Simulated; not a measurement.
BSiH3Cl: results and run times by method

BSiH3Cl has 6 atoms, and is taken here as neutral and with spin multiplicity 2. A run at the CCSD(T)/def2-TZVPP level (157 basis functions) needed 32 s, on 2 threads of an Intel Xeon Platinum 8488C (Sapphire Rapids). Every run below took under a minute.

Neighbour distances: Si–Cl 2.04 Å, B–Si 1.91 Å, Si–H 1.48 Å, B–H 1.19 Å. Single points, computed with an electronic-structure code. Settings: def2-TZVPP (157 functions); unrestricted. Each one ran with 2 threads of an Intel Xeon Platinum 8488C (Sapphire Rapids).

Method     Energy (hartree)  Correlation energy (hartree)  Wall time  Notes
PBE-D4     −775.97393        –                             1.6 s
r²SCAN-D4  −776.28129        –                             3.1 s
B3LYP-D4   −776.40515        –                             2.4 s
PBE0-D4    −776.04638        –                             2.3 s
ωB97M-V    −776.28661        –                             7.0 s
CCSD(T)    −775.34088        −0.45960                      32 s       11 frozen orbitals

No ratio to PBE-D4 is drawn for the higher levels, because of different settings or searches for a lower state.

The CCSD(T) run was launched with:
    dft run in.yaml --threads 2 --pin off --events-out ev --progress --plain --max-ram 4352MiB

Times are wall-clock times, each measured once on a shared host, where other jobs can slow it. The program was a development build of December 2026, and later builds may differ in speed. Unless noted, its times include a search for a lower state from other starts. The results hold for the settings shown, and need not be converged.
